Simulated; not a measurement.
# What PBE and RPA@PBE cost for NaBe

NaBe has 2 atoms, and is taken here with a charge of −1 and with spin multiplicity 5, which need not be its ground state. A run at the RPA@PBE/aug-cc-pVTZ level (96 basis functions) finished in 30 s, on 1 thread of an AMD EPYC 7B13 (Zen 3). Every run below took under a minute.

Neighbour distances: Na–Be 2.82 Å. Single points, run with an electronic-structure code. Hardware for each run: 1 thread of an AMD EPYC 7B13 (Zen 3).

| Method | Basis | Energy (hartree) | Correlation energy (hartree) | Wall time | Notes |
| --- | --- | --- | --- | --- | --- |
| PBE | aug-cc-pVTZ (96 functions) | −176.75012 | – | 20 s | unrestricted |
| revPBE | aug-cc-pVTZ (96 functions) | −176.85702 | – | 21 s | unrestricted |
| r²SCAN | aug-cc-pVTZ (96 functions) | −176.86311 | – | 42 s | unrestricted; also forces |
| HF | aug-cc-pVTZ (96 functions) | −176.39084 | – | 6.0 s | unrestricted |
| B3LYP | aug-cc-pVTZ (96 functions) | −176.90638 | – | 33 s | unrestricted |
| PBE0 | aug-cc-pVTZ (96 functions) | −176.76757 | – | 37 s | unrestricted; also forces |
| ωB97M-V | aug-cc-pVTZ (96 functions) | −176.84838 | – | 52 s | unrestricted; also forces |
| B2PLYP | aug-cc-pVTZ (96 functions) | −176.74303 | – | 41 s | 6 frozen orbitals; unrestricted |
| RPA@PBE | aug-cc-pVTZ (96 functions) | −176.47435 | −0.10845 | 30 s | 6 frozen orbitals; unrestricted |
| MRCISD+Q(4,8) | cc-pVDZ (32 functions) | −176.39887 | – | 5.5 s | frozen core; restricted open-shell |
| CCSD | STO-3G (14 functions) | −173.84632 | −0.04487 | 0.39 s | no frozen orbitals; restricted open-shell |

No ratio to PBE/aug-cc-pVTZ is drawn for the higher levels, because of different settings or searches for a lower state. The highest filled level lies above zero in at least one run, where the extra charge is then held only by the finite basis.

The RPA@PBE/aug-cc-pVTZ run was launched with `dft run in.yaml --threads 1 --pin off --events-out ev --progress --plain --max-ram 2393MiB`.

Times are wall-clock times, each measured once on a host shared with other jobs, which makes it rough. The times of the program are those of a development build of December 2026. Unless noted, its times include a search for a lower state from other starts. Results belong to these settings; their convergence is not shown here.
